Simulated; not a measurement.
CH3F2GeSi at 2 levels of theory: results, times and hardware

CH3F2GeSi has 8 atoms, and is taken here with a charge of +1 and with spin multiplicity 1. A run at the r²SCAN-D4/def2-SVP level (107 basis functions) needed 0.92 s, on 2 threads of an Intel Xeon 6975P-C (Granite Rapids). Every run below took under ten seconds.

Neighbour distances: Ge–F 1.85 to 1.90 Å, Si–C 1.87 Å, C–H 1.09 to 1.10 Å. No bond of normal length joins CH3Si and GeF2, which come within 2.43 Å. Single points, run with an electronic-structure code. Each one ran with 2 threads of an Intel Xeon 6975P-C (Granite Rapids).

Method     Basis                     Energy (hartree)  HOMO–LUMO gap (eV)  Wall time  Notes
r²SCAN-D4  def2-SVP (107 functions)  −2605.16344       3.26                0.92 s     no search from other starts
HF         STO-3G (45 functions)     −2572.36208       –                   0.20 s

No cost ratio is given, since the runs differ in settings.

The r²SCAN-D4/def2-SVP run was launched with:
    dft run input.yaml --threads 2 --pin off --max-ram 4350MiB --events-out events.jsonl --progress --plain --runs-dir runs

Each time is the wall time of a single run on a host shared with other jobs, which makes it rough. The times of the program are those of a development build of December 2026. Unless noted, its times include a search for a lower state from other starts. Results belong to these settings; their convergence is not shown here.
